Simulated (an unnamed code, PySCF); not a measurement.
Timings for C2H6GeO: PBE, CCSD(T) and more

C2H6GeO (SMILES [CH3][GeH2][CH]=O) has 10 atoms, and is taken here as neutral and with spin multiplicity 1. A run at the CCSD(T)/def2-TZVPP level (225 basis functions) needed 2.4 min in the unnamed code, on 4 threads of an Arm Neoverse V1.

Neighbour distances: Ge–C 1.94 to 2.01 Å, C–O 1.20 Å, Ge–H 1.54 Å, C–H 1.09 to 1.12 Å. Single points, run with the unnamed code. Each one ran with 4 threads of an Arm Neoverse V1.

Method     Basis                       Energy (hartree)  Correlation energy (hartree)  HOMO–LUMO gap (eV)  Dipole (D)  Wall time  Notes
PBE-D4     def2-TZVPP (225 functions)  −2231.58722       –                             2.97                1.61        2.3 s      also forces
r²SCAN-D4  def2-TZVPP (225 functions)  −2231.99199       –                             3.44                1.72        4.6 s      also forces
B3LYP-D4   def2-TZVPP (225 functions)  −2232.15152       –                             5.08                1.83        4.8 s      also forces
PBE0-D4    def2-TZVPP (225 functions)  −2231.64927       –                             5.55                –           2.9 s
ωB97X-V    def2-TZVPP (225 functions)  −2231.84807       –                             10.30               –           8.0 s
B2PLYP     def2-TZVPP (225 functions)  −2231.59496       –                             –                   –           5.5 s      12 frozen orbitals
MP2        def2-QZVPP (440 functions)  −2230.67704       −1.13037                      –                   –           32 s       12 frozen orbitals
CCSD(T)    def2-TZVPP (225 functions)  −2230.38797       −0.89028                      –                   –           2.4 min    12 frozen orbitals

With matching settings and hardware, r²SCAN-D4/def2-TZVPP took about 2.0 times as long as PBE-D4/def2-TZVPP, and B3LYP-D4/def2-TZVPP about 2.1 times. No ratio to PBE-D4/def2-TZVPP is drawn for the other higher levels, since the runs differ in settings.

Another geometry was used too. Neighbour distances: Ge–C 1.97 to 2.00 Å, C–O 1.20 Å, Ge–H 1.50 to 1.51 Å, C–H 1.09 to 1.11 Å. TDDFT calculations with polarisability, computed with PySCF 2.14.0 (with in-house routines). Settings: def2-SVPD (149 functions); density fitting. Hardware for each run: 1 thread of an Arm Neoverse V1.

Method  Lowest singlet excitation (eV)  HOMO–LUMO gap (eV)  Notes
LDA     3.09                            2.78                3 singlets and 5 triplets
PBE0    3.29                            5.47                6 singlets and 2 triplets; also fields on a grid

The CCSD(T)/def2-TZVPP run was launched with:
    dft run in.yaml --threads 4 --pin off --events-out ev --progress --plain --max-ram 10444MiB

Times are wall-clock times, each measured once on a host shared with other jobs, which makes it rough. The unnamed code was a development build of December 2026, and later builds may differ in speed. Unless noted, its times include a search for a lower state from other starts. Results belong to these settings; their convergence is not shown here.
